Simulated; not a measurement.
# How long does r²SCAN take for CHClFSi?

CHClFSi (SMILES FC=[Si-]Cl) has 5 atoms, and is taken here with a charge of −1 and with spin multiplicity 1. A run at the r²SCAN-D4/def2-SVPD level (102 basis functions) finished in 4.2 s, on 1 thread of an Intel Xeon at 2.5 GHz (Skylake/Cascade Lake). Every run below took under ten seconds.

Neighbour distances: Si–Cl 2.38 Å, Si–C 1.77 Å, C–F 1.42 Å, C–H 1.09 Å. Single points, run with an electronic-structure code. Each run used 1 thread of an Intel Xeon at 2.5 GHz (Skylake/Cascade Lake).
- r²SCAN-D4 (def2-SVPD, 102 functions; no search from other starts): 4.2 s; energy −887.83141 hartree
- HF (STO-3G, 29 functions): 0.58 s; energy −876.05468 hartree

No cost ratio is given, since the runs differ in settings.

The r²SCAN-D4/def2-SVPD run was launched with `dft run input.yaml --threads 1 --pin off --max-ram 2610MiB --events-out events.jsonl --progress --plain --runs-dir runs`.

Times are wall-clock times, each measured once on a host shared with other jobs, which makes it rough. The program was a development build of December 2026, and later builds may differ in speed. Unless noted, its times include a search for a lower state from other starts. The results hold for the settings shown, and need not be converged.
